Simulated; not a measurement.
How long does PBE0 take for C14H16Cr?

C14H16Cr has 31 atoms, and is taken here as neutral and with spin multiplicity 3, which need not be its ground state. A run at the PBE0-D4/def2-TZVP level (575 basis functions) needed 11 s, on one NVIDIA H100 GPU and 2 threads of an AMD EPYC 7R13 (Zen 3). Every run below took under a minute.

Neighbour distances: Cr–C 2.14 to 2.17 Å, C–C 1.43 to 1.50 Å, C–H 1.10 to 1.11 Å. Single points, computed with an electronic-structure code. Settings: def2-TZVP (575 functions); unrestricted; no search from other starts; density fitting. Hardware for each run: one NVIDIA H100 GPU and 2 threads of an AMD EPYC 7R13 (Zen 3).

Method     Energy (hartree)  Wall time  Notes
PBE-D4     −1586.88468       11 s       started from an earlier run
r²SCAN-D4  −1587.45548       15 s       started from an earlier run
PBE0-D4    −1586.92965       11 s

No ratio to PBE-D4 is drawn for r²SCAN-D4 or PBE0-D4, because of different settings or a start from an earlier run.

The PBE0-D4 run was launched with:
    dft run in.yaml --threads 2 --pin off --events-out ev --progress --plain --max-ram 22528MiB --backend cuda --devices 0, --max-vram 18GiB

Each time is the wall time of a single run on a shared host, where other jobs can slow it. Other jobs may have used the GPU too. The program was a development build of December 2026, and later builds may differ in speed. The results hold for the settings shown, and need not be converged.
